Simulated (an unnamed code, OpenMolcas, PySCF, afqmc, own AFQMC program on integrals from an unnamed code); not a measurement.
# Timings for SiH4O3: PBE and more

SiH4O3 has 8 atoms, and is taken here as neutral and with spin multiplicity 1. A run at the AFQMC/CISD/def2-TZVP level (154 basis functions) finished in afqmc, on one NVIDIA H100 GPU and 2 threads of an AMD EPYC 7R13 (Zen 3), building on an earlier run.

Neighbour distances: Si–O 1.63 to 1.64 Å, Si–H 1.48 Å, O–H 0.96 Å. Single points, computed with the unnamed code. Each run used 2 threads of an Intel Xeon Platinum 8259CL (Cascade Lake).

| Method | Basis | Energy (hartree) | Correlation energy (hartree) | HOMO–LUMO gap (eV) | Wall time | Notes |
| --- | --- | --- | --- | --- | --- | --- |
| BLYP-D4 | def2-TZVPP (191 functions) | −517.81609 | – | – | 1.9 s |  |
| PBE-D4 | def2-TZVPP (191 functions) | −517.45679 | – | – | 2.0 s |  |
| B97M-V | def2-TZVPP (191 functions) | −517.70214 | – | – | 6.0 s |  |
| r²SCAN-D4 | def2-TZVPP (191 functions) | −517.71410 | – | – | 3.2 s |  |
| B3LYP-D4 | def2-TZVPP (191 functions) | −517.87867 | – | – | 2.9 s |  |
| PBE0-D4 | def2-TZVPP (191 functions) | −517.48626 | – | 9.82 | 2.7 s |  |
| ωB97M-V | def2-TZVPP (191 functions) | −517.76217 | – | – | 7.5 s |  |
| PBE-QIDH | def2-TZVPP (191 functions) | −517.37554 | – | – | 4.7 s | 8 frozen orbitals |
| MP2 | def2-QZVPP (361 functions) | −517.07281 | −0.91252 | – | 16 s | 8 frozen orbitals |
| RPA@PBE | def2-TZVPP (191 functions) | −517.39194 | −1.30288 | – | 4.1 s | 8 frozen orbitals |
| CCSD(T) | def2-TZVPP (191 functions) | −517.02590 | −0.88668 | – | 46 s | 8 frozen orbitals |

With matching settings and hardware, PBE-QIDH/def2-TZVPP took about 2.3 times as long as PBE-D4/def2-TZVPP, RPA@PBE/def2-TZVPP about 2.1 times and CCSD(T)/def2-TZVPP about 23 times. No ratio to PBE-D4/def2-TZVPP is drawn for MP2/def2-QZVPP, since the runs differ in settings.

Another geometry was used too. Neighbour distances: Si–O 1.65 to 1.66 Å, Si–H 1.48 Å, O–H 0.96 Å. Single point, computed with afqmc (an in-house AFQMC program). Settings: def2-TZVP (154 functions); 26 correlated electrons; integrals made beforehand. AFQMC/CISD (phaseless, with the CISD trial state; statistical error 0.61 millihartree) on one NVIDIA H100 GPU and 2 threads of an AMD EPYC 7R13 (Zen 3). Result: energy −517.00826 hartree.

Neighbour distances: Si–O 1.65 to 1.66 Å, Si–H 1.48 Å, O–H 0.96 Å. NMR calculations, computed with PySCF 2.14.0 (with in-house routines). Settings: pcSseg-2 (207 functions); density fitting. Each run used 1 thread of an Arm Neoverse V2.

| Method | Mean H shielding (ppm) | HOMO–LUMO gap (eV) |
| --- | --- | --- |
| PBE | 28.64 | 6.93 |
| B3LYP | 28.86 | 8.78 |

Neighbour distances: Si–O 1.63 to 1.64 Å, Si–H 1.48 Å, O–H 0.96 Å. Single points, computed with OpenMolcas 26.06. Settings: 6-311+G** (120 functions). Each one ran with 1 thread of an AMD EPYC 7R43 (Zen 3).

| Method | Energy (hartree) | Correlation energy (hartree) | HOMO–LUMO gap (eV) | Dipole (D) | Notes |
| --- | --- | --- | --- | --- | --- |
| PBE | −517.40464 | – | 6.76 | 1.65 | also forces |
| r²SCAN | −517.66261 | – | 7.84 | 1.69 | also forces |
| HF | −516.08212 | – | 14.72 | 1.78 | also forces |
| B3LYP | −517.82195 | – | 8.52 | 1.69 | also forces |
| B2PLYP | −517.49615 | – | – | – | 8 frozen orbitals |
| MP2 | −516.79275 | −0.71063 | – | – | 8 frozen orbitals |
| CCSD(T) | −516.82937 | −0.74725 | – | – | 8 frozen orbitals; Cholesky decomposition |

The AFQMC/CISD/def2-TZVP run was launched with `afqmc ham --method phaseless --trial cisd --walkers 900 --populations 20 --least-time 60 --time-step 0.005 --steps-per-block 50 --equilibration-blocks 28 --max-blocks 4000 --target-error 0.0003 --factor-cut 1e-05 --seed 6583 --release-times 0.21,0.42,0.63,0.9 --release-step 0.03 --release-every 5 --taylor-order 6`.

Times are wall-clock times, each measured once on a shared host, where other jobs can slow it. The unnamed code was a development build of December 2026, and later builds may differ in speed. Unless noted, its times include a search for a lower state from other starts. Results belong to these settings; their convergence is not shown here.
